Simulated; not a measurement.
# BSi3H9O at 3 levels of theory: results, times and hardware

BSi3H9O (SMILES B[SiH](O)[SiH2][SiH3]) has 14 atoms, and is taken here as neutral and with spin multiplicity 1. A run at the CCSD(T)/def2-SVP level (127 basis functions) took 6.0 s, on 2 threads of an Intel Xeon 6975P-C (Granite Rapids). Every run below took under ten seconds.

Neighbour distances include: Si–Si 2.36 to 2.38 Å, Si–O 1.68 Å, B–Si 2.00 Å, Si–H 1.49 to 1.50 Å. Single points, run with an electronic-structure code. Each run used 2 threads of an Intel Xeon 6975P-C (Granite Rapids).
- MP2 (def2-TZVPP, 314 functions; 17 frozen orbitals): 6.6 s; energy −972.37979 hartree, correlation energy −0.71508 hartree
- CCSD(T) (def2-SVP, 127 functions; 17 frozen orbitals): 6.0 s; energy −971.89209 hartree, correlation energy −0.66540 hartree

No cost ratio is given, since the runs differ in settings.

Another geometry was used too. Neighbour distances include: Si–Si 2.31 to 2.35 Å, Si–O 1.64 Å, B–Si 1.93 Å, Si–H 1.46 to 1.49 Å. Single point, computed with an electronic-structure code. Settings: def2-SVP (127 functions); no search from other starts. r²SCAN-D4 took 1.2 s on 2 threads of an Intel Xeon 6975P-C (Granite Rapids). Result: energy −973.45222 hartree, HOMO–LUMO gap 3.38 eV.

The CCSD(T)/def2-SVP run was launched with `dft run input.yaml --threads 2 --pin off --max-ram 5220MiB --events-out events.jsonl --progress --plain --runs-dir runs`.

Each time is the wall time of a single run on a shared host, where other jobs can slow it. The times of the program are those of a development build of December 2026. Unless noted, its times include a search for a lower state from other starts. The results hold for the settings shown, and need not be converged.
